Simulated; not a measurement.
# How long does PBE0 take for Si6H10O?

Si6H10O has 17 atoms, and is taken here with a charge of −1 and with spin multiplicity 2. A run at the PBE0-D4/def2-SVP level (172 basis functions) took 9.0 s, on 4 threads of an Arm Neoverse V1. Every run below took under ten seconds.

Neighbour distances: Si–Si 2.36 to 2.37 Å, Si–O 1.56 Å, Si–H 1.50 to 1.51 Å. Single points, run with an electronic-structure code. Settings: def2-SVP (172 functions); unrestricted; no search from other starts. Each one ran with 4 threads of an Arm Neoverse V1.

| Method | Energy (hartree) | Wall time | Notes |
| --- | --- | --- | --- |
| PBE-D4 | −1816.67465 | 5.5 s | started from an earlier run |
| revPBE-D4 | −1817.31110 | 5.5 s | started from an earlier run |
| PBE0-D4 | −1816.84413 | 9.0 s |  |

No ratio to PBE-D4 is drawn for PBE0-D4, since the runs differ in settings. The highest filled level lies above zero in at least one run, where the extra charge is then held only by the finite basis.

The PBE0-D4 run was launched with `dft run in.yaml --threads 4 --pin off --events-out ev --progress --plain --max-ram 4787MiB`.

Each time is the wall time of a single run on a shared host, where other jobs can slow it. The program was a development build of December 2026, and later builds may differ in speed. Results belong to these settings; their convergence is not shown here.
